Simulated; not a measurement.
# How long does RPA@PBE take for NiBr2?

NiBr2 has 3 atoms, and is taken here as neutral and with spin multiplicity 5, which need not be its ground state. A run at the RPA@PBE/def2-TZVP level (141 basis functions) took 8.0 s, on 4 threads of an Arm Neoverse V1, building on an earlier run. Every run below took under a minute.

Neighbour distances: Ni–Br 2.34 Å. Single points, run with an electronic-structure code. Settings: unrestricted; no search from other starts. Each run used 4 threads of an Arm Neoverse V1.

| Method | Basis | Energy (hartree) | Correlation energy (hartree) | Wall time | Notes |
| --- | --- | --- | --- | --- | --- |
| PBE-D4 | def2-TZVP (141 functions) | −6655.60459 | – | 8.5 s | started from an earlier run |
| r²SCAN-D4 | def2-TZVP (141 functions) | −6656.56852 | – | 22 s | started from an earlier run |
| HF | STO-3G (54 functions) | −6579.72201 | – | 2.9 s |  |
| BHLYP-D4 | def2-TZVP (141 functions) | −6656.53865 | – | 17 s | started from an earlier run |
| HSE06-D4 | def2-TZVP (141 functions) | −6655.76873 | – | 15 s | started from an earlier run |
| PBE0-D4 | def2-TZVP (141 functions) | −6655.76342 | – | 17 s | started from an earlier run |
| B2PLYP | def2-TZVP (141 functions) | −6655.59421 | – | 39 s | 23 frozen orbitals; started from an earlier run |
| MP2 | def2-TZVP (141 functions) | −6652.73638 | −1.04299 | 12 s | 23 frozen orbitals; started from an earlier run |
| RPA@PBE | def2-TZVP (141 functions) | −6653.14577 | −1.71294 | 8.0 s | 23 frozen orbitals; started from an earlier run |

No ratio to PBE-D4/def2-TZVP is drawn for the higher levels, because of a start from an earlier run.

The RPA@PBE/def2-TZVP run was launched with `dft run in.yaml --threads 4 --pin off --events-out ev --progress --plain --max-ram 3916MiB`.

Times are wall-clock times, each measured once on a host shared with other jobs, which makes it rough. The times of the program are those of a development build of December 2026. The results hold for the settings shown, and need not be converged.
